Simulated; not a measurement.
# How long does CCSD(T) take for CH7Si2Zn?

CH7Si2Zn has 11 atoms, and is taken here with a charge of +1 and with spin multiplicity 1. A run at the CCSD(T)/def2-SVP level (116 basis functions) needed 12 s, on 2 threads of an Intel Xeon 6975P-C (Granite Rapids).

Neighbour distances include: Zn–Si 2.50 Å, Si–Si 2.36 Å, Si–C 1.86 Å, Si–H 1.49 Å. Single points, run with an electronic-structure code. Each one ran with 2 threads of an Intel Xeon 6975P-C (Granite Rapids).
- PBE0 (def2-TZVPD, 237 functions; also forces): 9.3 s; energy −2399.92204 hartree, HOMO–LUMO gap 4.68 eV
- MP2 (def2-TZVPP, 277 functions; 16 frozen orbitals): 8.1 s; energy −2398.64418 hartree, correlation energy −1.23771 hartree
- CCSD(T) (def2-SVP, 116 functions; 16 frozen orbitals): 12 s; energy −2397.66466 hartree, correlation energy −0.75122 hartree

No ratio to PBE0/def2-TZVPD is drawn for MP2/def2-TZVPP or CCSD(T)/def2-SVP, since the runs differ in settings.

Another geometry was used too. Neighbour distances include: Zn–Si 2.52 Å, Si–Si 2.40 Å, Si–C 1.90 Å, Si–H 1.46 to 1.48 Å. Single point, computed with an electronic-structure code. Settings: def2-SVP (116 functions); no search from other starts. r²SCAN-D4 took 1.5 s on 2 threads of an Intel Xeon 6975P-C (Granite Rapids). Result: energy −2399.85793 hartree, HOMO–LUMO gap 3.45 eV.

The CCSD(T)/def2-SVP run was launched with `dft run input.yaml --threads 2 --pin off --max-ram 4350MiB --events-out events.jsonl --progress --plain --runs-dir runs`.

Times are wall-clock times, each measured once on a host shared with other jobs, which makes it rough. The times of the program are those of a development build of December 2026. Unless noted, its times include a search for a lower state from other starts. The results hold for the settings shown, and need not be converged.
